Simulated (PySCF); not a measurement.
# The cost of calculations on C3H3FO3

C3H3FO3 (SMILES O=C(O)C1OC1F) has 10 atoms, and is taken here as neutral and with spin multiplicity 1. A run at the PBE0/pcseg-1 level (113 basis functions) needed 4.1 s in PySCF, on 1 thread of an Arm Neoverse V1. Every run below took under a minute.

Neighbour distances include: C–F 1.34 Å, C–O 1.20 to 1.41 Å, C–C 1.47 to 1.50 Å, O–H 0.97 Å. NMR calculation, computed with PySCF 2.14.0 (with in-house routines). Settings: pcSseg-1 (134 functions); density fitting; continuum solvent, chloroform. mPW1PW91 took 10 s on 1 thread of an Arm Neoverse V1. Result: mean C shielding 80.3 ppm, mean H shielding 26.20 ppm, HOMO–LUMO gap 7.87 eV.

The geometry is the same as above. Single point, computed with PySCF 2.14.0 (with in-house routines). Settings: pcseg-1 (113 functions); density fitting; continuum solvent, chloroform. PBE0 took 4.1 s on 1 thread of an Arm Neoverse V1. Result: energy −441.06645 hartree, HOMO–LUMO gap 7.89 eV, dipole 2.36 D.

Times are wall-clock times, each measured once on a shared host, where other jobs can slow it. Results belong to these settings; their convergence is not shown here.
